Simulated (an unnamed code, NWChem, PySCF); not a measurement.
# Timings for SbCl3: PBE, CCSD(T) and more

SbCl3 has 4 atoms, and is taken here as neutral and with spin multiplicity 1. A run at the CCSD(T)/def2-TZVPP level (176 basis functions) needed 30 s in the unnamed code, on 4 threads of an Intel Xeon Platinum 8259CL (Cascade Lake), building on an earlier run.

Neighbour distances: Sb–Cl 2.36 Å. Single points, computed with the unnamed code. Settings: no search from other starts. Each one ran with 4 threads of an Intel Xeon Platinum 8259CL (Cascade Lake).

| Method | Basis | Energy (hartree) | Correlation energy (hartree) | HOMO–LUMO gap (eV) | Wall time | Notes |
| --- | --- | --- | --- | --- | --- | --- |
| LDA | def2-TZVP (161 functions) | −1616.21153 | – | 4.62 | 0.90 s | core potential; started from an earlier run |
| revPBE-D4 | def2-TZVP (161 functions) | −1620.83683 | – | 4.74 | 1.1 s | core potential; started from an earlier run |
| B97M-V | def2-TZVP (161 functions) | −1620.66992 | – | 5.21 | 4.0 s | core potential; started from an earlier run |
| r²SCAN-D4 | def2-TZVP (161 functions) | −1621.03333 | – | 5.15 | 2.3 s | core potential; started from an earlier run |
| HF | STO-3G (54 functions) | −7615.25567 | – | 12.80 | 0.35 s |  |
| HSE06-D4 | def2-TZVP (161 functions) | −1620.55989 | – | 5.80 | 2.2 s | core potential; started from an earlier run |
| PBE0-D4 | def2-TZVP (161 functions) | −1620.58435 | – | 6.56 | 2.2 s | core potential; started from an earlier run |
| ωB97M-V | def2-TZVP (161 functions) | −1620.92153 | – | 10.42 | 5.0 s | core potential; started from an earlier run |
| MP2 | def2-TZVP (161 functions) | −1618.81394 | −0.89184 | – | 2.0 s | 19 frozen orbitals; core potential; started from an earlier run |
| RPA@PBE | def2-TZVP (161 functions) | −1619.22796 | −1.36539 | – | 2.5 s | 19 frozen orbitals; core potential; started from an earlier run |
| CCSD(T) | def2-TZVPP (176 functions) | −1618.89459 | −0.97235 | – | 30 s | 19 frozen orbitals; core potential; started from an earlier run |

No ratio to LDA/def2-TZVP is drawn for the higher levels, because of different settings or a start from an earlier run.

Neighbour distances at the start: Sb–Cl 2.39 Å. Geometry optimisations, run with the unnamed code. Settings: core potential.

| Method | Basis | Energy (hartree) | Dipole (D) | Wall time | Hardware | Notes |
| --- | --- | --- | --- | --- | --- | --- |
| PBE-D4 | def2-SVP (80 functions) | −1619.97335 | 2.74 | 3.4 s | 2 threads, Intel Xeon Platinum 8375C (Ice Lake) |  |
| r²SCAN-D4 | def2-TZVPP (176 functions) | −1621.03375 | 2.62 | 14 s | 4 threads, Intel Xeon Platinum 8259CL (Cascade Lake) |  |
| B3LYP-D4 | def2-TZVPP (176 functions) | −1621.16062 | 2.82 | 15 s | 4 threads, Intel Xeon Platinum 8259CL (Cascade Lake) |  |
| B2PLYP | def2-TZVPP (176 functions) | −1620.42782 | – | 31 s | 4 threads, Intel Xeon Platinum 8488C (Sapphire Rapids) | 19 frozen orbitals |

No ratio to PBE-D4/def2-SVP is drawn for r²SCAN-D4/def2-TZVPP, B3LYP-D4/def2-TZVPP or B2PLYP/def2-TZVPP, since the runs differ in hardware and settings.

Another geometry was used too. Neighbour distances: Sb–Cl 2.33 Å. Single points, run with PySCF 2.14.0. Settings: def2-TZVPP (176 functions); density fitting; core potential. Each run used 2 threads of an Intel Xeon Platinum 8488C (Sapphire Rapids).

| Method | Energy (hartree) | Correlation energy (hartree) | HOMO–LUMO gap (eV) | Dipole (D) | Notes |
| --- | --- | --- | --- | --- | --- |
| PBE-D4 | −1620.47188 | – | 4.80 | 2.51 |  |
| r²SCAN-D4 | −1621.03392 | – | 5.25 | 2.58 |  |
| ωB97M-V | −1620.92267 | – | 10.52 | 2.67 |  |
| B2PLYP | −1620.42767 | – | – | – | 19 frozen orbitals |
| MP2 | −1618.82519 | −0.90197 | – | – | 19 frozen orbitals |
| CCSD(T) | −1618.89612 | −0.97290 | – | – | 19 frozen orbitals |

MP2 gives 93 % of the correlation energy of CCSD(T).

Neighbour distances: Sb–Cl 2.33 Å. Single points, run with NWChem 7.3.0. Each run used 1 thread of an Intel Xeon Platinum 8259CL (Cascade Lake).

| Method | Basis | Energy (hartree) | Correlation energy (hartree) | HOMO–LUMO gap (eV) | Dipole (D) | Notes |
| --- | --- | --- | --- | --- | --- | --- |
| BLYP | 3-21G (70 functions) | −7662.30228 | – | 4.51 | 3.30 | also forces |
| HF | def2-SVP (80 functions) | −1617.42882 | – | 12.27 | 3.13 | core potential; also forces |
| PBE0 | def2-SVP (80 functions) | −1620.08382 | – | 6.65 | 2.78 | core potential; also forces |
| B2PLYP | def2-SVP (80 functions) | −1619.80357 | – | – | – | 19 frozen orbitals; core potential |
| MP2 | STO-3G (54 functions) | −7615.29437 | −0.03834 | – | – | 33 frozen orbitals; also forces |

No ratio to BLYP/3-21G is drawn for PBE0/def2-SVP, B2PLYP/def2-SVP or MP2/STO-3G, since the runs differ in settings.

The CCSD(T)/def2-TZVPP (unnamed code) run was launched with `dft run in.yaml --threads 4 --pin off --events-out ev --progress --plain --max-ram 3916MiB`.

Each time is the wall time of a single run on a shared host, where other jobs can slow it. The times of the unnamed code are those of a development build of December 2026. Unless noted, its times include a search for a lower state from other starts. The results hold for the settings shown, and need not be converged.
